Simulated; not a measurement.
# The cost of calculations on ZrAu12

ZrAu12 has 13 atoms, and is taken here as neutral and with spin multiplicity 1. A run at the RPA@PBE/def2-TZVP level (520 basis functions) finished in 13 s, on one NVIDIA H100 GPU and 2 threads of an AMD EPYC 7R13 (Zen 3), building on an earlier run. Every run below took under a minute.

Neighbour distances: Au–Au 2.67 to 3.14 Å, Zr–Au 2.79 to 3.77 Å. Single points, run with an electronic-structure code. Settings: def2-TZVP (520 functions); no search from other starts; core potential; started from an earlier run. Hardware for each run: one NVIDIA H100 GPU and 2 threads of an AMD EPYC 7R13 (Zen 3).

| Method | Energy (hartree) | Correlation energy (hartree) | HOMO–LUMO gap (eV) | Dipole (D) | Wall time | Notes |
| --- | --- | --- | --- | --- | --- | --- |
| PBE-D4 | −1677.15061 | – | 1.52 | 0.45 | 6.5 s | density fitting; also forces |
| r²SCAN-D4 | −1677.32694 | – | 1.70 | – | 6.5 s | density fitting |
| PBE0-D4 | −1676.49946 | – | 2.78 | – | 4.3 s | density fitting |
| MP2 | −1670.36996 | −5.99946 | – | – | 7.0 s | no frozen orbitals |
| RPA@PBE | −1671.30706 | −7.27529 | – | – | 13 s | no frozen orbitals |

No ratio to PBE-D4 is drawn for the higher levels, since the runs differ in settings.

The RPA@PBE run was launched with `dft run in.yaml --threads 2 --pin off --events-out ev --progress --plain --max-ram 22528MiB --backend cuda --devices 0, --max-vram 18GiB`.

Each time is the wall time of a single run on a host shared with other jobs, which makes it rough. Other jobs may have used the GPU too. The program was a development build of December 2026, and later builds may differ in speed. The results hold for the settings shown, and need not be converged.
